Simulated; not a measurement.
# Timings for SiNHCl: PBE, CCSDT(Q) and more

SiNHCl has 4 atoms, and is taken here with a charge of +1 and with spin multiplicity 5, which need not be its ground state. A run at the CCSDT(Q)/cc-pVDZ level (55 basis functions) needed 9.0 s, on one NVIDIA H100 GPU and 2 threads of an AMD EPYC 7R13 (Zen 3). Every run below took under a minute.

Neighbour distances: Si–Cl 2.05 Å, Si–N 1.83 Å, Si–H 1.50 Å. Single points, run with an electronic-structure code. Settings: cc-pVDZ (55 functions); unrestricted.

| Method | Energy (hartree) | Correlation energy (hartree) | Wall time | Hardware | Notes |
| --- | --- | --- | --- | --- | --- |
| PBE | −804.13383 | – | 1.5 s | 1 thread, AMD EPYC 7R13 (Zen 3) |  |
| r²SCAN | −804.45454 | – | 4.0 s | 1 thread, AMD EPYC 7R13 (Zen 3) | also forces |
| HF | −803.05969 | – | 1.0 s | 1 thread, AMD EPYC 7R13 (Zen 3) |  |
| B3LYP | −804.56083 | – | 2.0 s | 1 thread, AMD EPYC 7R13 (Zen 3) |  |
| ωB97M-V | −804.46318 | – | 10 s | 1 thread, AMD EPYC 7R13 (Zen 3) | also forces |
| ωB97X-V | −804.38028 | – | 8.0 s | 1 thread, AMD EPYC 7R13 (Zen 3) |  |
| B2PLYP | −804.20647 | – | 2.2 s | 1 thread, AMD EPYC 7R13 (Zen 3) | 11 frozen orbitals |
| RPA@PBE | −803.54829 | −0.55532 | 2.6 s | 1 thread, AMD EPYC 7R13 (Zen 3) | 11 frozen orbitals |
| CCSD(T) | −803.38313 | −0.32343 | 10 s | 1 thread, AMD EPYC 7R13 (Zen 3) | 11 frozen orbitals; also forces |
| CCSDT(Q) | −803.38631 | −0.32661 | 9.0 s | 1 × NVIDIA H100 + 2 threads, AMD EPYC 7R13 (Zen 3) | 11 frozen orbitals |

No ratio to PBE is drawn for the higher levels, because of different hardware or settings or searches for a lower state. CCSDT(Q) lies 3.18 millihartree below CCSD(T). The T1 diagnostic reaches 0.052, so coupled cluster is less dependable here than usual.

The CCSDT(Q) run was launched with `dft run in.yaml --threads 2 --pin off --events-out ev --progress --plain --max-ram 24576MiB --backend cuda --devices 0, --max-vram 18GiB`.

Times are wall-clock times, each measured once on a host shared with other jobs, which makes it rough. Other jobs may have used the GPU too. The times of the program are those of a development build of December 2026. Unless noted, its times include a search for a lower state from other starts. Results belong to these settings; their convergence is not shown here.
